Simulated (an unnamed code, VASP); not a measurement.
# Ag3BiSb2: PBEsol and r²SCAN

The system is a crystal of composition Ag3BiSb2. A relaxation of cell and atoms at the r²SCAN+rVV10 level (6 atoms, 6×6×4 k mesh) needed 61 min in VASP, with 1 MPI rank on an AMD EPYC (Zen 5).

Starting cell: 6 atoms, space group P-3m1, edges of 4.620, 4.620 and 7.505 Å, angles of 90°, 90° and 120°, 23.12 Å³ per atom. Relaxation of cell and atoms, run with VASP 6.6.1. Settings: plane waves to 550 eV with PAW (Ag, Bi_d, Sb); a 6×6×4 k mesh; no spin polarisation. r²SCAN+rVV10 took 61 min with 1 MPI rank on an AMD EPYC (Zen 5). Result: relaxed volume 23.62 Å³/atom, no gap.

The time of r²SCAN+rVV10 includes a first relaxation with PBE, which took 9.5 min.

Starting cell: 6 atoms, space group P-3m1, edges of 4.792, 4.792 and 7.802 Å, angles of 90°, 90° and 120°, 25.85 Å³ per atom. Relaxation of cell and atoms, run with the unnamed code. Further output: fields on a grid. Settings: plane waves to 420 eV with PAW; a 6×6×4 k mesh; no spin polarisation. PBEsol result: relaxed volume 23.12 Å³/atom, no gap.

Each step of the r²SCAN+rVV10 run was launched with `mpirun -np 1 vasp_std > vasp.out`.

Times are wall-clock times, each measured once on a host shared with other jobs, which makes it rough. Results belong to these settings; their convergence is not shown here.
